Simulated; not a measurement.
# How long does CCSD(T) take for CH7ClOSi2?

CH7ClOSi2 (SMILES O[SiH2]C([SiH3])Cl) has 12 atoms, and is taken here as neutral and with spin multiplicity 1. A run at the CCSD(T)/def2-TZVPP level (286 basis functions) took 2.4 min, on 4 threads of an Intel Xeon Platinum 8175M (Skylake). Every run below took under five minutes.

Neighbour distances include: C–Cl 1.81 Å, Si–O 1.64 Å, Si–C 1.88 Å, Si–H 1.48 to 1.49 Å. Single points, run with an electronic-structure code. Hardware for each run: 4 threads of an Intel Xeon Platinum 8175M (Skylake).

| Method | Basis | Energy (hartree) | Correlation energy (hartree) | HOMO–LUMO gap (eV) | Dipole (D) | Wall time | Notes |
| --- | --- | --- | --- | --- | --- | --- | --- |
| PBE-D4 | def2-TZVPP (286 functions) | −1156.23014 | – | 5.35 | 0.54 | 3.6 s | also forces |
| r²SCAN-D4 | def2-TZVPP (286 functions) | −1156.71091 | – | 5.90 | 0.57 | 6.0 s | also forces |
| B3LYP-D4 | def2-TZVPP (286 functions) | −1156.93533 | – | 7.21 | 0.62 | 7.5 s | also forces |
| PBE0-D4 | def2-TZVPP (286 functions) | −1156.33468 | – | 7.65 | – | 4.5 s |  |
| ωB97X-V | def2-TZVPP (286 functions) | −1156.66113 | – | 12.16 | – | 9.5 s |  |
| B2PLYP | def2-TZVPP (286 functions) | −1156.39433 | – | – | – | 7.5 s | 17 frozen orbitals |
| MP2 | def2-QZVPP (534 functions) | −1155.26783 | −0.92492 | – | – | 30 s | 17 frozen orbitals |
| CCSD(T) | def2-TZVPP (286 functions) | −1155.25824 | −0.95204 | – | – | 2.4 min | 17 frozen orbitals |

At the same numerical settings on the same kind of machine, r²SCAN-D4/def2-TZVPP took about 1.7 times as long as PBE-D4/def2-TZVPP, and B3LYP-D4/def2-TZVPP about 2.1 times. No ratio to PBE-D4/def2-TZVPP is drawn for the other higher levels, since the runs differ in settings.

The CCSD(T)/def2-TZVPP run was launched with `dft run in.yaml --threads 4 --pin off --events-out ev --progress --plain --max-ram 10444MiB`.

Times are wall-clock times, each measured once on a host shared with other jobs, which makes it rough. The times of the program are those of a development build of December 2026. Unless noted, its times include a search for a lower state from other starts. Results belong to these settings; their convergence is not shown here.
